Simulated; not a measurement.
ZrOCl: results and run times by method

ZrOCl has 3 atoms, and is taken here as neutral and with spin multiplicity 2. A run at the CCSDT(Q)/def2-SVP level (63 basis functions) took 32 s, on one NVIDIA H100 GPU and 2 threads of an AMD EPYC 7R13 (Zen 3). Every run below took under a minute.

Neighbour distances: Zr–Cl 2.35 Å, Zr–O 1.72 Å. Single points, computed with an electronic-structure code. Settings: def2-SVP (63 functions); unrestricted; core potential.

Method    Energy (hartree)  Correlation energy (hartree)  Wall time  Hardware                                            Notes
PBE       −582.10649        –                             6.5 s      1 thread, AMD EPYC 7R13 (Zen 3)
r²SCAN    −582.31141        –                             21 s       1 thread, AMD EPYC 7R13 (Zen 3)
HF        −580.75831        –                             4.3 s      1 thread, AMD EPYC 7R13 (Zen 3)
B3LYP     −582.37748        –                             3.7 s      1 thread, AMD EPYC 7R13 (Zen 3)
PBE0      −582.10479        –                             4.0 s      1 thread, AMD EPYC 7R13 (Zen 3)
ωB97M-V   −582.21920        –                             22 s       1 thread, AMD EPYC 7R13 (Zen 3)
B2PLYP    −581.98569        –                             7.0 s      1 thread, AMD EPYC 7R13 (Zen 3)                     10 frozen orbitals
RPA@PBE   −581.35885        −0.64430                      9.0 s      1 thread, AMD EPYC 7R13 (Zen 3)                     10 frozen orbitals
CCSD(T)   −581.19791        −0.43960                      30 s       1 thread, AMD EPYC 7R13 (Zen 3)                     10 frozen orbitals
CCSDT(Q)  −581.20001        −0.44170                      32 s       1 × NVIDIA H100 + 2 threads, AMD EPYC 7R13 (Zen 3)  10 frozen orbitals

No ratio to PBE is drawn for the higher levels, because of different hardware or searches for a lower state. CCSDT(Q) lies 2.10 millihartree below CCSD(T).

The CCSDT(Q) run was launched with:
    dft run in.yaml --threads 2 --pin off --events-out ev --progress --plain --max-ram 24576MiB --backend cuda --devices 0, --max-vram 18GiB

Times are wall-clock times, each measured once on a shared host, where other jobs can slow it. Other jobs may have used the GPU too. The program was a development build of December 2026, and later builds may differ in speed. Unless noted, its times include a search for a lower state from other starts. The results hold for the settings shown, and need not be converged.
